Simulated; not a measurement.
Timings for SiAsH7S: PBE, CCSD(T) and more

SiAsH7S has 10 atoms, and is taken here as neutral and with spin multiplicity 1. A run at the CCSD(T)/def2-TZVPP level (230 basis functions) finished in 81 s, on 4 threads of an Arm Neoverse V2. Every run below took under five minutes.

Neighbour distances: Si–As 2.36 Å, As–H 1.52 Å, S–H 1.34 Å, Si–H 1.49 Å. No bond of normal length joins SiAsH5 and H2S, which come within 2.85 Å. The geometry need not be a minimum. Single points, run with an electronic-structure code. Hardware for each run: 4 threads of an Arm Neoverse V2.

Method     Basis                       Energy (hartree)  Correlation energy (hartree)  HOMO–LUMO gap (eV)  Wall time  Notes
LDA        def2-TZVPP (230 functions)  −2921.88541       –                             –                   0.85 s
PBE-D4     def2-TZVPP (230 functions)  −2927.11405       –                             –                   1.5 s
B97M-V     def2-TZVPP (230 functions)  −2927.19439       –                             –                   7.0 s
r²SCAN-D4  def2-TZVPP (230 functions)  −2927.71535       –                             –                   3.2 s
HF         STO-3G (43 functions)       −2892.11236       –                             –                   0.10 s
B3LYP-D4   def2-TZVPP (230 functions)  −2927.88613       –                             –                   2.0 s
PBE0-D4    def2-TZVPP (230 functions)  −2927.24720       –                             7.52                2.5 s
ωB97M-V    def2-TZVPP (230 functions)  −2927.58527       –                             –                   7.0 s
PBE-QIDH   def2-TZVPP (230 functions)  −2926.74867       –                             –                   4.0 s      19 frozen orbitals
MP2        def2-QZVPP (439 functions)  −2925.73697       −0.91471                      –                   14 s       19 frozen orbitals
RPA@PBE    def2-TZVPP (230 functions)  −2925.77154       −1.06920                      –                   3.2 s      19 frozen orbitals
CCSD(T)    def2-TZVPP (230 functions)  −2925.44426       −0.68794                      –                   81 s       19 frozen orbitals

With matching settings and hardware, PBE-QIDH/def2-TZVPP took about 2.7 times as long as PBE-D4/def2-TZVPP, RPA@PBE/def2-TZVPP about 2.1 times and CCSD(T)/def2-TZVPP about 54 times. No ratio to PBE-D4/def2-TZVPP is drawn for MP2/def2-QZVPP, since the runs differ in settings.

The CCSD(T)/def2-TZVPP run was launched with:
    dft run in.yaml --threads 4 --pin off --events-out ev --progress --plain --max-ram 9574MiB

Times are wall-clock times, each measured once on a shared host, where other jobs can slow it. The program was a development build of December 2026, and later builds may differ in speed. Unless noted, its times include a search for a lower state from other starts. Results belong to these settings; their convergence is not shown here.
